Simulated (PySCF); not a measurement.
# The cost of calculations on C2H6BMgN

C2H6BMgN has 11 atoms, and is taken here with a charge of +2 and with spin multiplicity 1. An NMR calculation at the PBE0/pcSseg-1 level (114 basis functions) finished in 9.2 s in PySCF, on 1 thread of an Intel Xeon at 2.7 GHz. Every run below took under a minute.

Neighbour distances include: Mg–N 2.22 Å, Mg–C 2.33 to 2.68 Å, Mg–B 2.78 Å, C–C 1.37 Å. NMR calculation, computed with PySCF 2.14.0 (with in-house routines). Settings: pcSseg-1 (114 functions); density fitting. PBE0 took 9.2 s on 1 thread of an Intel Xeon at 2.7 GHz. Result: mean C shielding 8.8 ppm, mean H shielding 24.11 ppm, HOMO–LUMO gap 5.40 eV.

The geometry is the same as above. Single point, run with PySCF 2.14.0 (with in-house routines). Settings: def2-TZVP (192 functions); density fitting. M06-2X took 27 s on 1 thread of an Intel Xeon at 2.7 GHz. Result: energy −358.81359 hartree, HOMO–LUMO gap 7.33 eV.

Each time is the wall time of a single run on a shared host, where other jobs can slow it. The results hold for the settings shown, and need not be converged.
